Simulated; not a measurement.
# In2As3 at 3 levels of theory: results, times and hardware

In2As3 has 5 atoms, and is taken here with a charge of −1 and with spin multiplicity 3, which need not be its ground state. A run at the PBE0-D4/def2-TZVPD level (274 basis functions) needed 29 s, on 4 threads of an Arm Neoverse V2. Every run below took under a minute.

Neighbour distances: In–As 2.86 Å, As–As 2.40 to 2.57 Å. Single points, run with an electronic-structure code. Settings: def2-TZVPD (274 functions); unrestricted; no search from other starts; core potential. Each run used 4 threads of an Arm Neoverse V2.

| Method | Energy (hartree) | Wall time | Notes |
| --- | --- | --- | --- |
| PBE-D4 | −7087.11283 | 11 s | started from an earlier run |
| r²SCAN-D4 | −7088.20244 | 29 s | started from an earlier run |
| PBE0-D4 | −7087.28015 | 29 s |  |

No ratio to PBE-D4 is drawn for r²SCAN-D4 or PBE0-D4, because of different settings or a start from an earlier run. The highest filled level lies above zero in at least one run, where the extra charge is then held only by the finite basis.

The PBE0-D4 run was launched with `dft run in.yaml --threads 4 --pin off --events-out ev --progress --plain --max-ram 8704MiB`.

Times are wall-clock times, each measured once on a shared host, where other jobs can slow it. The program was a development build of December 2026, and later builds may differ in speed. Results belong to these settings; their convergence is not shown here.
